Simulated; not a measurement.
# Timings for MgCd2O3: PBE and r²SCAN

The system is a crystal of composition MgCd2O3. A run at the r²SCAN level (12 atoms, 6×6×6 k mesh) needed 3.2 min, on 1 thread of an Intel Xeon at 2.5 GHz (Skylake/Cascade Lake).

Cell: 12 atoms, space group Cmc2_1, edges of 6.139, 6.139 and 5.561 Å, angles of 90°, 90° and 59.9°, 15.11 Å³ per atom. Single points, run with an electronic-structure code. Settings: a 6×6×6 k mesh; no spin polarisation. Hardware for each run: 1 thread of an Intel Xeon at 2.5 GHz (Skylake/Cascade Lake).

| Method | Basis | Gap (eV) | Pressure (GPa) | Largest force (eV/Å) | Wall time | Notes |
| --- | --- | --- | --- | --- | --- | --- |
| PBE | PAW, 420 eV | 0.85 | – | – | 2.4 min | started from an earlier run; also analysis of states |
| r²SCAN | PAW, 500 eV | 1.23 | −3.7 | 0.045 | 3.2 min | also forces and stress |

No ratio is drawn from the two times, since the runs differ in settings.

The r²SCAN run was launched with `dft run input.yaml --threads 1 --pin off --max-ram 2560MiB --backend cpu --events-out ev --progress --plain --runs-dir out`.

Times are wall-clock times, each measured once on a shared host, where other jobs can slow it. The program was a development build of December 2026, and later builds may differ in speed. Gaps are read on the k mesh, which can miss the band edges. Results belong to these settings; their convergence is not shown here.
